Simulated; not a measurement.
# How long does r²SCAN take for YB12?

The system is a crystal of composition YB12. A relaxation of cell and atoms at the r²SCAN level (13 atoms, 8×8×8 k mesh) needed 24 s, on 1 thread of an Intel Xeon Platinum 8488C (Sapphire Rapids). Every run below took under a minute.

Starting cell: 13 atoms, space group Fm-3m, edges of 5.297 Å, angles of 60°, 8.09 Å³ per atom. Relaxations of cell and atoms, computed with an electronic-structure code. Settings: no spin polarisation.

| Method | Basis | k mesh | Relaxed volume (Å³/atom) | Gap (eV) | Wall time | Hardware |
| --- | --- | --- | --- | --- | --- | --- |
| PBE | PAW, 420 eV | 10×10×10 | 8.10 | none | 20 s | 1 thread, Intel Xeon 6975P-C (Granite Rapids) |
| r²SCAN | PAW, 500 eV | 8×8×8 | 8.08 | none | 24 s | 1 thread, Intel Xeon Platinum 8488C (Sapphire Rapids) |

No ratio is drawn from the two times, since the runs differ in hardware and settings.

The r²SCAN run was launched with `dft run input.yaml --threads 1 --pin off --max-ram 2560MiB --backend cpu --events-out ev --progress --plain --runs-dir out`.

Each time is the wall time of a single run on a shared host, where other jobs can slow it. The times of the program are those of a development build of December 2026. Results belong to these settings; their convergence is not shown here.
